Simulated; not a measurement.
# The cost of calculations on WH

WH has 2 atoms, and is taken here with a charge of +1 and with spin multiplicity 3, which need not be its ground state. A run at the RPA@PBE/def2-TZVPP level (70 basis functions) took 43 s, on 1 thread of an Arm Neoverse V2. Every run below took under five minutes.

Neighbour distances: W–H 1.68 Å. Single points, computed with an electronic-structure code. Settings: unrestricted; core potential.

| Method | Basis | Energy (hartree) | Correlation energy (hartree) | Wall time | Hardware | Notes |
| --- | --- | --- | --- | --- | --- | --- |
| BLYP | def2-TZVPP (70 functions) | −67.19976 | – | 36 s | 1 thread, Arm Neoverse V2 |  |
| PBE | def2-TZVPP (70 functions) | −67.23924 | – | 23 s | 1 thread, Arm Neoverse V2 |  |
| r²SCAN | def2-TZVPP (70 functions) | −67.24978 | – | 82 s | 1 thread, Arm Neoverse V2 |  |
| HF | def2-TZVPP (70 functions) | −66.60635 | – | 4.2 s | 1 thread, Arm Neoverse V2 |  |
| B3LYP | def2-TZVPP (70 functions) | −67.23909 | – | 36 s | 1 thread, Arm Neoverse V2 |  |
| PBE0 | def2-TZVPP (70 functions) | −67.20154 | – | 12 s | 1 thread, Arm Neoverse V2 |  |
| ωB97M-V | def2-TZVPP (70 functions) | −67.11485 | – | 2.6 min | 1 thread, Arm Neoverse V2 |  |
| B2PLYP | def2-TZVPP (70 functions) | −67.01700 | – | 18 s | 1 thread, Arm Neoverse V2 | 4 frozen orbitals |
| B2PLYP | def2-QZVPP (111 functions) | −67.02052 | – | 22 s | 1 × NVIDIA H100 + 2 threads, AMD EPYC 7R13 (Zen 3) | 4 frozen orbitals |
| RPA@PBE | def2-TZVPP (70 functions) | −66.81009 | −0.22019 | 43 s | 1 thread, Arm Neoverse V2 | 4 frozen orbitals |
| CCSDT(Q) | def2-SVP (37 functions) | −66.70977 | −0.11852 | 11 s | 1 thread, Arm Neoverse V2 | 4 frozen orbitals; no search from other starts |

No ratio to PBE/def2-TZVPP is drawn for the higher levels, because of different hardware or settings or searches for a lower state. ⟨S²⟩ of the unrestricted determinant reaches 3.01, against 2.00 for a pure spin state. The T1 diagnostic reaches 0.055, so coupled cluster is less dependable here than usual. A busy host probably lengthened the run of B2PLYP/def2-QZVPP.

The RPA@PBE/def2-TZVPP run was launched with `dft run in.yaml --threads 1 --pin off --events-out ev --progress --plain --max-ram 2393MiB`.

Times are wall-clock times, each measured once on a shared host, where other jobs can slow it. Other jobs may have used the GPU too. The times of the program are those of a development build of December 2026. Unless noted, its times include a search for a lower state from other starts. The results hold for the settings shown, and need not be converged.
